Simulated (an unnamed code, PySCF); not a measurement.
# How long does CCSD(T) take for C4H7F?

C4H7F (SMILES CC=C(C)F) has 12 atoms, and is taken here as neutral and with spin multiplicity 1. A run at the CCSD(T)/def2-TZVPP level (253 basis functions) needed 39 s in the unnamed code, on 4 threads of an Intel Xeon 6975P-C (Granite Rapids).

Neighbour distances: C–F 1.35 Å, C–C 1.32 to 1.49 Å, C–H 1.08 to 1.09 Å. Single points, computed with the unnamed code. Each run used 4 threads of an Intel Xeon 6975P-C (Granite Rapids).

| Method | Basis | Energy (hartree) | Correlation energy (hartree) | HOMO–LUMO gap (eV) | Dipole (D) | Wall time | Notes |
| --- | --- | --- | --- | --- | --- | --- | --- |
| BLYP-D4 | def2-TZVPP (253 functions) | −256.49476 | – | 5.47 | – | 1.0 s |  |
| revPBE-D4 | def2-TZVPP (253 functions) | −256.51319 | – | 5.50 | – | 1.0 s |  |
| B97M-V | def2-TZVPP (253 functions) | −256.53902 | – | 6.05 | – | 3.2 s |  |
| r²SCAN-D4 | def2-TZVPP (253 functions) | −256.43129 | – | 5.94 | 1.34 | 1.9 s | also forces |
| HF | aug-cc-pVDZ (178 functions) | −254.99816 | – | – | 1.64 | 1.3 s | also forces |
| HSE06-D4 | def2-TZVPP (253 functions) | −256.27125 | – | 6.92 | – | 1.3 s |  |
| PBE0-D4 | def2-TZVPP (253 functions) | −256.28540 | – | 7.71 | – | 1.2 s |  |
| r²SCAN0-D4 | def2-TZVPP (253 functions) | −256.40345 | – | 8.00 | – | 1.9 s |  |
| B2PLYP | def2-TZVPP (253 functions) | −256.36685 | – | – | – | 2.4 s | 5 frozen orbitals |
| MP2 | def2-QZVPP (495 functions) | −256.07113 | −0.98689 | – | – | 12 s | 5 frozen orbitals |
| RPA@PBE | def2-TZVPP (253 functions) | −256.51321 | −1.49228 | – | – | 2.7 s | 5 frozen orbitals |
| CCSD(T) | def2-TZVPP (253 functions) | −256.06938 | −0.99664 | – | – | 39 s | 5 frozen orbitals |

On like hardware and at like settings, B2PLYP/def2-TZVPP took about 2.4 times as long as BLYP-D4/def2-TZVPP, RPA@PBE/def2-TZVPP about 2.7 times and CCSD(T)/def2-TZVPP about 39 times. No ratio to BLYP-D4/def2-TZVPP is drawn for r²SCAN-D4/def2-TZVPP or MP2/def2-QZVPP, since the runs differ in settings.

Another geometry was used too. Neighbour distances: C–F 1.35 Å, C–C 1.33 to 1.49 Å, C–H 1.09 to 1.10 Å. NMR calculations, computed with PySCF 2.14.0 (with in-house routines). Settings: pcSseg-2 (278 functions); density fitting. Each run used 1 thread of an Arm Neoverse V1.

| Method | Mean C shielding (ppm) | Mean H shielding (ppm) | HOMO–LUMO gap (eV) |
| --- | --- | --- | --- |
| PBE | 101.8 | 28.99 | 5.36 |
| PBE0 | 106.1 | 29.07 | 7.48 |

The CCSD(T)/def2-TZVPP run was launched with `dft run in.yaml --threads 4 --pin off --events-out ev --progress --plain --max-ram 10444MiB`.

Each time is the wall time of a single run on a host shared with other jobs, which makes it rough. The times of the unnamed code are those of a development build of December 2026. Unless noted, its times include a search for a lower state from other starts. Results belong to these settings; their convergence is not shown here.
